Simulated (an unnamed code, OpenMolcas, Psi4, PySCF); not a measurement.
# The cost of calculations on C2H2Br

C2H2Br (SMILES C=[C]Br) has 5 atoms, and is taken here as neutral and with spin multiplicity 2. A run at the CCSD(T)/6-31G* level (64 basis functions) needed 21 s in OpenMolcas, on 1 thread of an Arm Neoverse V1.

Neighbour distances: C–Br 1.83 Å, C–C 1.30 Å, C–H 1.08 to 1.09 Å. Single points, computed with OpenMolcas 26.06. Hardware for each run: 1 thread of an Arm Neoverse V1.

| Method | Basis | Energy (hartree) | Dipole (D) | Wall time | Notes |
| --- | --- | --- | --- | --- | --- |
| BLYP | def2-TZVP (122 functions) | −2651.49022 | 0.82 | 80 s | unrestricted; also forces |
| HF | def2-SVP (70 functions) | −2648.85220 | 1.16 | 6.3 s | unrestricted; also forces |
| B3LYP | 6-31G* (69 functions) | −2651.18920 | 0.94 | 24 s | unrestricted; Cartesian functions; also forces |
| PBE0 | def2-SVP (70 functions) | −2650.69979 | 0.91 | 24 s | unrestricted; also forces |
| CCSD(T) | 6-31G* (64 functions) | −2649.42002 | – | 21 s | 11 frozen orbitals; restricted open-shell |

With matching settings and hardware, PBE0/def2-SVP took about 3.8 times as long as HF/def2-SVP. No ratio to HF/def2-SVP is drawn for B3LYP/6-31G* or CCSD(T)/6-31G*, since the runs differ in settings. ⟨S²⟩ of the unrestricted determinant reaches 0.95, against 0.75 for a pure spin state.

The geometry is the same as above. Single points, computed with Psi4 1.11. Settings: def2-SVPD (97 functions); unrestricted. Each run used 1 thread of an Intel Xeon 6975P-C (Granite Rapids).

| Method | Energy (hartree) | Correlation energy (hartree) | Dipole (D) | Notes |
| --- | --- | --- | --- | --- |
| TPSSh | −2651.02753 | – | 0.94 |  |
| DSD-PBEP86 | −2650.05705 | – | – | 11 frozen orbitals; density fitting for correlation |
| MP3 | −2649.34761 | −0.49003 | – | 11 frozen orbitals |

No ratio to TPSSh is drawn for DSD-PBEP86 or MP3, since the runs differ in settings. ⟨S²⟩ of the unrestricted determinant reaches 0.95, against 0.75 for a pure spin state.

Another geometry was used too. Neighbour distances: C–Br 1.82 Å, C–C 1.32 Å, C–H 1.10 Å. Single points, run with PySCF 2.14.0 (with in-house routines). Settings: def2-TZVP (122 functions); unrestricted; density fitting. Each one ran with 1 thread of an Arm Neoverse V1.

| Method | Energy (hartree) | Dipole (D) |
| --- | --- | --- |
| PBE-D3(BJ) | −2651.00839 | 0.82 |
| M06-L | −2651.38959 | 0.76 |
| HSE06 | −2651.08764 | 0.89 |

Neighbour distances: C–Br 1.83 Å, C–C 1.30 Å, C–H 1.08 to 1.09 Å. Single points with forces, run with the unnamed code. Settings: unrestricted. Hardware for each run: 1 thread of an Arm Neoverse N1.

| Method | Basis | Energy (hartree) | Correlation energy (hartree) | Dipole (D) | Notes |
| --- | --- | --- | --- | --- | --- |
| B3LYP | 6-31G* (69 functions) | −2651.18921 | – | 0.94 |  |
| MP2 | def2-SVPD (97 functions) | −2649.32961 | −0.47204 | – | 11 frozen orbitals |
| CCSD | pcseg-1 (65 functions) | −2649.25461 | −0.38591 | – | 11 frozen orbitals |

No ratio to B3LYP/6-31G* is drawn for MP2/def2-SVPD or CCSD/pcseg-1, since the runs differ in settings. ⟨S²⟩ of the unrestricted determinant reaches 0.95, against 0.75 for a pure spin state.

The CCSD(T)/6-31G* run was launched with `pymolcas run.input > run.log`.

Each time is the wall time of a single run on a host shared with other jobs, which makes it rough. The results hold for the settings shown, and need not be converged.
